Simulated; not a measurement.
# CH3AlSiSn: results and run times by method

CH3AlSiSn has 7 atoms, and is taken here as neutral and with spin multiplicity 1. A run at the r²SCAN-D4/def2-SVP level (91 basis functions) finished in 3.6 s, on 1 thread of an Arm Neoverse V1. Every run below took under ten seconds.

Neighbour distances include: Sn–Si 2.46 Å, Sn–C 2.28 Å, Al–Si 2.39 Å, Al–C 2.01 Å. Single points, run with an electronic-structure code. Hardware for each run: 1 thread of an Arm Neoverse V1.

| Method | Basis | Energy (hartree) | Wall time | Notes |
| --- | --- | --- | --- | --- |
| r²SCAN-D4 | def2-SVP (91 functions) | −785.85811 | 3.6 s | no search from other starts; core potential |
| HF | STO-3G (53 functions) | −6526.88288 | 3.3 s |  |

No cost ratio is given, since the runs differ in settings.

The r²SCAN-D4/def2-SVP run was launched with `dft run input.yaml --threads 1 --pin off --max-ram 2610MiB --events-out events.jsonl --progress --plain --runs-dir runs`.

Each time is the wall time of a single run on a host shared with other jobs, which makes it rough. The program was a development build of December 2026, and later builds may differ in speed. Unless noted, its times include a search for a lower state from other starts. Results belong to these settings; their convergence is not shown here.
